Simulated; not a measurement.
NbOF4 at 3 levels of theory: results, times and hardware

NbOF4 has 6 atoms, and is taken here as neutral and with spin multiplicity 2. A run at the PBE0-D4/def2-TZVPD level (240 basis functions) took 16 s, on 4 threads of an Arm Neoverse V1, building on an earlier run. Every run below took under a minute.

Neighbour distances: Nb–F 1.94 Å, Nb–O 1.72 Å. Single points, computed with an electronic-structure code. Settings: def2-TZVPD (240 functions); unrestricted; no search from other starts; core potential; started from an earlier run. Each one ran with 4 threads of an Arm Neoverse V1.

Method     Energy (hartree)  Wall time
PBE-D4     −531.58468        12 s
r²SCAN-D4  −531.83602        25 s
PBE0-D4    −531.50193        16 s

No ratio to PBE-D4 is drawn for r²SCAN-D4 or PBE0-D4, because of a start from an earlier run.

The PBE0-D4 run was launched with:
    dft run in.yaml --threads 4 --pin off --events-out ev --progress --plain --max-ram 3916MiB

Each time is the wall time of a single run on a host shared with other jobs, which makes it rough. The program was a development build of December 2026, and later builds may differ in speed. Results belong to these settings; their convergence is not shown here.
